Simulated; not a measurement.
How long does CCSD(T) take for CH3GeTe?

CH3GeTe (SMILES C[Te]#[Ge+]) has 6 atoms, and is taken here with a charge of +1 and with spin multiplicity 1. A run at the CCSD(T)/def2-TZVP level (147 basis functions) took 53 s, on 2 threads of an Arm Neoverse V1. Every run below took under a minute.

Neighbour distances: Ge–Te 2.51 Å, C–Te 2.26 Å, C–H 1.10 to 1.12 Å. Single points, computed with an electronic-structure code. Settings: core potential. Each one ran with 2 threads of an Arm Neoverse V1.

Method   Basis                       Energy (hartree)  Correlation energy (hartree)  HOMO–LUMO gap (eV)  Wall time  Notes
PBE0     def2-TZVPD (177 functions)  −2384.38530       –                             3.93                6.6 s      also forces
CCSD(T)  def2-TZVP (147 functions)   −2382.60752       −0.86383                      –                   53 s       14 frozen orbitals

No cost ratio is given, since the runs differ in settings.

Another geometry was used too. Neighbour distances: Ge–Te 2.47 Å, C–Te 2.21 Å, C–H 1.09 to 1.10 Å. Single point, run with an electronic-structure code. Settings: def2-SVP (87 functions); no search from other starts; core potential. r²SCAN-D4 took 1.4 s on 2 threads of an Arm Neoverse V1. Result: energy −2384.44016 hartree.

The CCSD(T)/def2-TZVP run was launched with:
    dft run input.yaml --threads 2 --pin off --max-ram 4350MiB --events-out events.jsonl --progress --plain --runs-dir runs

Each time is the wall time of a single run on a host shared with other jobs, which makes it rough. The program was a development build of December 2026, and later builds may differ in speed. Unless noted, its times include a search for a lower state from other starts. The results hold for the settings shown, and need not be converged.
